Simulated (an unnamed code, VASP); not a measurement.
# Au2SiO3 at 2 levels of theory: results, times and hardware

The system is a crystal of composition Au2SiO3. A relaxation of cell and atoms at the r²SCAN+rVV10 level (6 atoms, 10×10×10 k mesh) needed 5.3 min in the unnamed code, on 2 threads of an Arm Neoverse N1.

Starting cell: 6 atoms, space group Immm, edges of 7.446 Å, angles of 158.3°, 154° and 34.1°, 11.11 Å³ per atom. Relaxation of cell and atoms, run with the unnamed code. Further output: fields on a grid. Settings: plane waves to 500 eV with PAW; a 10×10×10 k mesh; no spin polarisation. r²SCAN+rVV10 took 5.3 min on 2 threads of an Arm Neoverse N1. Result: relaxed volume 11.09 Å³/atom, no gap.

The cell is the same as at the start above. Single point with forces and stress, computed with VASP 6.6.1. Settings: plane waves to 700 eV with PAW (Au_sv_GW, O, Si); an 8×8×8 k mesh; no spin polarisation; PBEsol. Result: no gap, pressure 0.0 GPa, largest force 0.019 eV/Å.

The r²SCAN+rVV10 run was launched with `dft run input.yaml --threads 2 --pin off --max-ram 2211MiB --backend cpu --events-out ev --progress --plain --runs-dir out`.

Each time is the wall time of a single run on a shared host, where other jobs can slow it. The times of the unnamed code are those of a development build of December 2026. The results hold for the settings shown, and need not be converged.
